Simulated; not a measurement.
The cost of calculations on CH5BeSi

CH5BeSi (SMILES [BeH][SiH+]C) has 8 atoms, and is taken here with a charge of +1 and with spin multiplicity 1. A run at the CCSD(T)/def2-TZVPP level (162 basis functions) needed 37 s, on 2 threads of an AMD EPYC (Zen 3).

Neighbour distances include: Si–C 1.89 Å, Be–Si 2.23 Å, Si–H 1.47 Å, C–H 1.09 Å. Single points, run with an electronic-structure code. Each one ran with 2 threads of an AMD EPYC (Zen 3).

Method     Basis                    Energy (hartree)  Wall time  Notes
r²SCAN-D4  def2-SVP (66 functions)  −344.80918        2.4 s      no search from other starts
HF         STO-3G (24 functions)    −340.15529        0.39 s

No cost ratio is given, since the runs differ in settings.

Another geometry was used too. Neighbour distances include: Si–C 1.83 Å, Be–Si 2.26 Å, Si–H 1.48 Å, C–H 1.09 to 1.10 Å. Single point, run with an electronic-structure code. Settings: def2-TZVPP (162 functions). CCSD(T) (6 frozen orbitals) took 37 s on 2 threads of an AMD EPYC (Zen 3). Result: energy −344.48014 hartree, correlation energy −0.39564 hartree.

The CCSD(T)/def2-TZVPP run was launched with:
    dft run input.yaml --threads 2 --pin off --max-ram 4350MiB --events-out events.jsonl --progress --plain --runs-dir runs

Each time is the wall time of a single run on a host shared with other jobs, which makes it rough. The program was a development build of December 2026, and later builds may differ in speed. Unless noted, its times include a search for a lower state from other starts. The results hold for the settings shown, and need not be converged.
